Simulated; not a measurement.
# The cost of calculations on TiSb2

The system is a crystal of composition TiSb2. A run at the r²SCAN level (3 atoms, 14×14×14 k mesh) took 57 s, on 1 thread of an Arm Neoverse V2. Every run below took under five minutes.

Cell: 3 atoms, space group I4/mmm, edges of 5.447 Å, angles of 140.4°, 140.4° and 57.2°, 21.68 Å³ per atom. Single points with forces and stress, run with an electronic-structure code. Settings: a 14×14×14 k mesh; no spin polarisation. Hardware for each run: 1 thread of an Arm Neoverse V2.
- PBE (plane waves to 420 eV with PAW; also bands on a path, DOS, Bader charges and populations): 65 s; no gap, pressure 0.0 GPa, largest force 0.001 eV/Å
- r²SCAN (plane waves to 500 eV with PAW): 57 s; no gap, pressure −1.4 GPa, largest force 0.107 eV/Å

No ratio is drawn from the two times, since the runs differ in settings.

The r²SCAN run was launched with `dft run input.yaml --threads 1 --pin off --max-ram 2560MiB --backend cpu --events-out ev --progress --plain --runs-dir out`.

Times are wall-clock times, each measured once on a host shared with other jobs, which makes it rough. The program was a development build of December 2026, and later builds may differ in speed. The results hold for the settings shown, and need not be converged.
